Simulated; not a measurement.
The cost of calculations on C7H7N

C7H7N (SMILES CC1C=CC(C#N)=C1) has 15 atoms, and is taken here as neutral and with spin multiplicity 1. A run at the r²SCAN-D4/def2-SVP level (147 basis functions) needed 2.9 s, on 2 threads of an Intel Xeon at 2.7 GHz. Every run below took under ten seconds.

Neighbour distances: C–N 1.15 Å, C–C 1.34 to 1.53 Å, C–H 1.07 to 1.10 Å. Single points, run with an electronic-structure code. Hardware for each run: 2 threads of an Intel Xeon at 2.7 GHz.

Method     Basis                     Energy (hartree)  HOMO–LUMO gap (eV)  Wall time  Notes
r²SCAN-D4  def2-SVP (147 functions)  −325.22448        3.79                2.9 s      no search from other starts
HF         STO-3G (47 functions)     −319.58694        –                   0.47 s

No ratio is drawn from the two times, since the runs differ in settings.

The r²SCAN-D4/def2-SVP run was launched with:
    dft run input.yaml --threads 2 --pin off --max-ram 5220MiB --events-out events.jsonl --progress --plain --runs-dir runs

Each time is the wall time of a single run on a host shared with other jobs, which makes it rough. The times of the program are those of a development build of December 2026. Unless noted, its times include a search for a lower state from other starts. The results hold for the settings shown, and need not be converged.
